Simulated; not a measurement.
Timings for SnSi3H9O3Cl: LDA, CCSD(T) and more

SnSi3H9O3Cl (SMILES [SiH3][O][Sn]([Cl])([O][SiH3])[O][SiH3]) has 17 atoms, and is taken here as neutral and with spin multiplicity 1. A run at the CCSD(T)/def2-TZVPP level (437 basis functions) needed 3.6 min, on one NVIDIA H100 GPU and 4 threads of an AMD EPYC 7R13 (Zen 3). Every run below took under five minutes.

Neighbour distances: Sn–Cl 2.29 Å, Sn–O 1.91 to 1.92 Å, Si–O 1.64 to 1.65 Å, Si–H 1.48 to 1.49 Å. Single points, run with an electronic-structure code. Settings: core potential. Hardware for each run: one NVIDIA H100 GPU and 4 threads of an AMD EPYC 7R13 (Zen 3).

Method     Basis                       Energy (hartree)  Correlation energy (hartree)  HOMO–LUMO gap (eV)  Dipole (D)  Wall time  Notes
LDA        def2-TZVPP (437 functions)  −1767.43627       –                             3.89                –           9.0 s
revPBE-D4  def2-TZVPP (437 functions)  −1774.14688       –                             4.23                –           7.5 s
B97M-V     def2-TZVPP (437 functions)  −1774.02008       –                             4.79                –           11 s
r²SCAN-D4  def2-TZVPP (437 functions)  −1774.28974       –                             4.74                0.33        9.5 s      also forces
BHLYP-D4   def2-TZVPP (437 functions)  −1774.28001       –                             9.01                –           4.5 s
HSE06-D4   def2-TZVPP (437 functions)  −1773.63093       –                             5.80                –           6.0 s
PBE0-D4    def2-TZVPP (437 functions)  −1773.67149       –                             6.58                –           9.0 s
PBE-QIDH   def2-TZVPP (437 functions)  −1773.10740       –                             –                   –           10 s       27 frozen orbitals
MP2        def2-QZVPP (803 functions)  −1771.83305       −1.90216                      –                   –           13 s       27 frozen orbitals
RPA@PBE    def2-TZVPP (437 functions)  −1772.30105       −2.56220                      –                   –           11 s       27 frozen orbitals
CCSD(T)    def2-TZVPP (437 functions)  −1771.57922       −1.70533                      –                   –           3.6 min    27 frozen orbitals

No ratio to LDA/def2-TZVPP is drawn for the higher levels, because of different settings or a GPU on a shared host.

The CCSD(T)/def2-TZVPP run was launched with:
    dft run in.yaml --threads 4 --pin off --events-out ev --progress --plain --max-ram 66560MiB --backend cuda --devices 0, --max-vram 37GiB

Each time is the wall time of a single run on a shared host, where other jobs can slow it. Other jobs may have used the GPU too. The times of the program are those of a development build of December 2026. Unless noted, its times include a search for a lower state from other starts. Results belong to these settings; their convergence is not shown here.
